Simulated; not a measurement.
# The cost of calculations on C6H7In

C6H7In (SMILES [InH2][CH]=C1C=CC=C1) has 14 atoms, and is taken here as neutral and with spin multiplicity 1. A run at the r²SCAN-D4/def2-SVP level (145 basis functions) finished in 4.2 s, on 2 threads of an Arm Neoverse V2. Every run below took under ten seconds.

Neighbour distances: In–C 2.20 Å, C–C 1.34 to 1.47 Å, In–H 1.73 to 1.74 Å, C–H 1.07 to 1.09 Å. Single points, computed with an electronic-structure code. Each run used 2 threads of an Arm Neoverse V2.
- r²SCAN-D4 (def2-SVP, 145 functions; no search from other starts; core potential): 4.2 s; energy −422.64260 hartree, HOMO–LUMO gap 2.46 eV
- HF (STO-3G, 64 functions): 0.68 s; energy −5911.27372 hartree

No ratio is drawn from the two times, since the runs differ in settings.

The r²SCAN-D4/def2-SVP run was launched with `dft run input.yaml --threads 2 --pin off --max-ram 6090MiB --events-out events.jsonl --progress --plain --runs-dir runs`.

Each time is the wall time of a single run on a shared host, where other jobs can slow it. The program was a development build of December 2026, and later builds may differ in speed. Unless noted, its times include a search for a lower state from other starts. Results belong to these settings; their convergence is not shown here.
